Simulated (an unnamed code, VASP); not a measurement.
# Timings for Al63GeN64: HSE06

The system is a supercell of composition Al63GeN64 with a charge of −1 per cell. A relaxation of the atoms at the HSE06 level (128 atoms, 1×1×1 k mesh) took 13 min in the unnamed code, on 16 threads of an Arm Neoverse V1.

Starting cell: 128 atoms, edges of 12.448, 12.448 and 9.960 Å, angles of 90°, 90° and 120°, 10.44 Å³ per atom. Relaxation of the atoms, run with the unnamed code. Settings: plane waves to 420 eV with PAW; a 1×1×1 k mesh; no spin polarisation. HSE06 took 13 min on 16 threads of an Arm Neoverse V1. Result: gap 2.76 eV.

Cell: 128 atoms, edges of 12.448, 12.448 and 9.960 Å, angles of 90°, 90° and 120°, 10.44 Å³ per atom. Its atoms' positions may differ from those above. Single point with forces, stress and field gradients, run with VASP 6.6.1. Settings: plane waves to 520 eV with PAW (Al, Ge_d, N); a 1×1×1 k mesh; no spin polarisation; PBE. Result: largest force 0.296 eV/Å.

The HSE06 run was launched with `dft run input.yaml --threads 16 --pin off --max-ram 57344MiB --backend cpu --events-out ev --progress --plain --runs-dir out`.

Each time is the wall time of a single run on a shared host, where other jobs can slow it. The unnamed code was a development build of December 2026, and later builds may differ in speed. Gaps lie between the cell's highest filled and lowest empty level on the k mesh. The results hold for the settings shown, and need not be converged.
